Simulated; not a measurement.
# Timings for C4H10N2O: r²SCAN, CCSD(T) and more

C4H10N2O (SMILES NC1CCC(N)O1) has 17 atoms, and is taken here as neutral and with spin multiplicity 1. A run at the CCSD(T)/def2-SVP level (148 basis functions) finished in 78 s, on 2 threads of an Arm Neoverse V2. Every run below took under five minutes.

Neighbour distances include: C–O 1.41 to 1.45 Å, C–N 1.43 to 1.46 Å, C–C 1.53 to 1.55 Å, N–H 1.02 Å. Single points, computed with an electronic-structure code. Each one ran with 2 threads of an Arm Neoverse V2.

| Method | Basis | Energy (hartree) | Correlation energy (hartree) | Wall time | Notes |
| --- | --- | --- | --- | --- | --- |
| MP2 | def2-TZVPP (357 functions) | −342.52690 | −1.34240 | 20 s | 7 frozen orbitals |
| CCSD(T) | def2-SVP (148 functions) | −341.97444 | −1.18020 | 78 s | 7 frozen orbitals |

No ratio is drawn from the two times, since the runs differ in settings.

Another geometry was used too. Neighbour distances include: C–O 1.41 Å, C–N 1.45 to 1.46 Å, C–C 1.53 to 1.55 Å, N–H 1.01 Å. Single point, run with an electronic-structure code. Settings: def2-SVP (148 functions); no search from other starts. r²SCAN-D4 took 3.6 s on 2 threads of an Arm Neoverse V2. Result: energy −342.71153 hartree, HOMO–LUMO gap 6.70 eV.

The CCSD(T)/def2-SVP run was launched with `dft run input.yaml --threads 2 --pin off --max-ram 5220MiB --events-out events.jsonl --progress --plain --runs-dir runs`.

Times are wall-clock times, each measured once on a host shared with other jobs, which makes it rough. The times of the program are those of a development build of December 2026. Unless noted, its times include a search for a lower state from other starts. Results belong to these settings; their convergence is not shown here.
